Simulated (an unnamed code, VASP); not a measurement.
# The cost of calculations on Li2WO4

The system is a crystal of composition Li2WO4. A relaxation of cell and atoms at the r²SCAN+rVV10 level (7 atoms, 6×6×8 k mesh) took 51 s in the unnamed code, on 4 threads of an Arm Neoverse V1.

Starting cell: 7 atoms, space group Cmmm, edges of 5.359, 5.359 and 2.952 Å, angles of 90°, 90° and 116.1°, 10.88 Å³ per atom. Relaxation of cell and atoms, run with the unnamed code. Further output: fields on a grid. Settings: plane waves to 500 eV with PAW; a 6×6×8 k mesh; no spin polarisation. r²SCAN+rVV10 took 51 s on 4 threads of an Arm Neoverse V1. Result: relaxed volume 10.66 Å³/atom, gap 2.32 eV.

The cell is the same as at the start above. Single point with forces and stress, computed with VASP 6.6.1. Settings: plane waves to 750 eV with PAW (Li_sv, O, W_sv); a 4×4×8 k mesh; no spin polarisation; PBEsol with 1 MPI rank on an Intel Xeon. Result: gap 1.90 eV, pressure 1.3 GPa, largest force 0.227 eV/Å.

The r²SCAN+rVV10 run was launched with `dft run input.yaml --threads 4 --pin off --max-ram 4608MiB --backend cpu --events-out ev --progress --plain --runs-dir out`.

Each time is the wall time of a single run on a shared host, where other jobs can slow it. The unnamed code was a development build of December 2026, and later builds may differ in speed. Gaps are read on the k mesh, which can miss the band edges. Results belong to these settings; their convergence is not shown here.
